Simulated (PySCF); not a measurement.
# The cost of calculations on C6H9BFO3

C6H9BFO3 (SMILES CO[B-](F)(OC)c1ccoc1) has 20 atoms, and is taken here with a charge of −1 and with spin multiplicity 1. A run at the PBE0/pcseg-1 level (199 basis functions) needed 31 s in PySCF, on 1 thread of an Arm Neoverse V1. Every run below took under a minute.

Neighbour distances include: C–O 1.35 to 1.38 Å, B–F 1.46 Å, B–O 1.45 Å, C–C 1.36 to 1.44 Å. Single points, computed with PySCF 2.14.0 (with in-house routines). Settings: density fitting. Hardware for each run: 1 thread of an Arm Neoverse V1.

| Method | Basis | Energy (hartree) | HOMO–LUMO gap (eV) | Wall time |
| --- | --- | --- | --- | --- |
| PBE0 | pcseg-1 (199 functions) | −583.80537 | 6.76 | 31 s |
| ωB97X-D3(BJ) | ma-def2-SVP (243 functions) | −584.34912 | 9.42 | 29 s |

No cost ratio is given, since the runs differ in settings.

Each time is the wall time of a single run on a host shared with other jobs, which makes it rough. Results belong to these settings; their convergence is not shown here.
